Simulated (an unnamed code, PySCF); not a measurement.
How long does CCSD(T) take for CH2N?

CH2N has 4 atoms, and is taken here with a charge of −1 and with spin multiplicity 3, which need not be its ground state. A run at the CCSD(T)/jun-cc-pV(T+d)Z level (106 basis functions) needed 3.2 min in PySCF, on 1 thread of an Arm Neoverse V1.

Neighbour distances: C–N 1.24 Å, C–H 1.11 Å. Single points, computed with PySCF 2.14.0 (with in-house routines). Settings: unrestricted.

Method       Basis                            Energy (hartree)  Correlation energy (hartree)  Wall time  Hardware                   Notes
PBE-D3(BJ)   ma-def2-TZVP (82 functions)      −93.87515         –                             1.7 s      1 thread, Arm Neoverse V2  density fitting
HF           jun-cc-pV(T+d)Z (106 functions)  −93.39901         –                             0.56 s     1 thread, Arm Neoverse V1  density fitting
PBE0-D3(BJ)  jun-cc-pV(T+d)Z (106 functions)  −93.86167         –                             1.8 s      1 thread, Arm Neoverse V2  density fitting
MP2          jun-cc-pV(T+d)Z (106 functions)  −93.72182         −0.32276                      3.1 s      1 thread, Arm Neoverse V1  2 frozen orbitals
CCSD(T)      jun-cc-pV(T+d)Z (106 functions)  −93.77025         −0.37119                      3.2 min    1 thread, Arm Neoverse V1  2 frozen orbitals

At the same numerical settings on the same kind of machine, CCSD(T)/jun-cc-pV(T+d)Z took about 62 times as long as MP2/jun-cc-pV(T+d)Z. The highest filled level lies above zero in at least one run, where the extra charge is then held only by the finite basis. ⟨S²⟩ of the unrestricted determinant reaches 2.16, against 2.00 for a pure spin state. MP2/jun-cc-pV(T+d)Z gives 87 % of the correlation energy of CCSD(T)/jun-cc-pV(T+d)Z. The T1 diagnostic reaches 0.085, so coupled cluster is less dependable here than usual.

Another geometry was used too. Neighbour distances: C–N 1.20 Å, C–H 1.20 Å. Single point, run with the unnamed code. Settings: def2-SVPD (56 functions); unrestricted; no search from other starts. r²SCAN-D4 result: energy −93.77703 hartree.

A busy host probably lengthened the run of r²SCAN-D4.

The r²SCAN-D4/def2-SVPD run was launched with:
    dft run input.yaml --threads 1 --pin off --max-ram 2610MiB --events-out events.jsonl --progress --plain --runs-dir runs

Each time is the wall time of a single run on a host shared with other jobs, which makes it rough. The unnamed code was a development build of December 2026. The results hold for the settings shown, and need not be converged.
